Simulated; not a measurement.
What RPBE and RPA@HF cost for C4H12Sn

C4H12Sn has 17 atoms, and is taken here with a charge of +1 and with spin multiplicity 2. A run at the RPA@HF/STO-3G level (59 basis functions) needed 0.75 s, on 4 threads of an Intel Xeon Platinum 8488C (Sapphire Rapids). Every run below took under a minute.

Neighbour distances: Sn–C 2.15 Å, C–C 1.52 to 1.53 Å, Sn–H 1.71 Å, C–H 1.09 to 1.10 Å. Single point, run with an electronic-structure code. Settings: STO-3G (59 functions); unrestricted. RPA@HF (27 frozen orbitals) took 0.75 s on 4 threads of an Intel Xeon Platinum 8488C (Sapphire Rapids). Result: energy −6119.99356 hartree, correlation energy −0.33488 hartree.

Another geometry was used too. Neighbour distances: Sn–C 2.13 Å, C–C 1.49 to 1.55 Å, Sn–H 1.68 to 1.76 Å, C–H 1.08 to 1.16 Å. The geometry need not be a minimum. Single point, run with an electronic-structure code. Settings: def2-SVPD (208 functions); restricted open-shell; scalar-relativistic; core potential. RPBE took 30 s on 4 threads of an Intel Xeon Platinum 8488C (Sapphire Rapids). Result: energy −373.57119 hartree.

The RPA@HF/STO-3G run was launched with:
    dft run in.yaml --threads 4 --pin off --events-out ev --progress --plain --max-ram 11315MiB

Times are wall-clock times, each measured once on a shared host, where other jobs can slow it. The program was a development build of December 2026, and later builds may differ in speed. Unless noted, its times include a search for a lower state from other starts. Results belong to these settings; their convergence is not shown here.
